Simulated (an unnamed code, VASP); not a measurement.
How long does r²SCAN take for BiPO4?

The system is a crystal of composition BiPO4. A relaxation of cell and atoms at the r²SCAN+rVV10 level (6 atoms, 6×6×8 k mesh) took 41 min in VASP, with 1 MPI rank on an Intel Xeon.

Starting cell: 6 atoms, space group Cmmm, edges of 4.906, 4.906 and 2.880 Å, angles of 90°, 90° and 91°, 11.55 Å³ per atom. Relaxation of cell and atoms, run with VASP 6.6.1. Settings: plane waves to 660 eV with PAW (Bi_d, O, P); a 6×6×8 k mesh; no spin polarisation. r²SCAN+rVV10 took 41 min with 1 MPI rank on an Intel Xeon. Result: relaxed volume 11.45 Å³/atom, no gap.

The time of r²SCAN+rVV10 includes a first relaxation with PBE, which took 7.7 min.

Starting cell: 6 atoms, space group P1, edges of 4.866, 4.929 and 2.857 Å, angles of 91.1°, 89.3° and 92.4°, 11.41 Å³ per atom. Relaxation of cell and atoms, computed with the unnamed code. Settings: plane waves to 420 eV with PAW; a 4×4×6 k mesh; no spin polarisation; PBEsol. Result: relaxed volume 13.25 Å³/atom, gap 2.93 eV.

Each step of the r²SCAN+rVV10 run was launched with:
    mpirun -np 1 vasp_std > vasp.out

Each time is the wall time of a single run on a shared host, where other jobs can slow it. The unnamed code was a development build of December 2026. Gaps are read on the k mesh, which can miss the band edges. The results hold for the settings shown, and need not be converged.
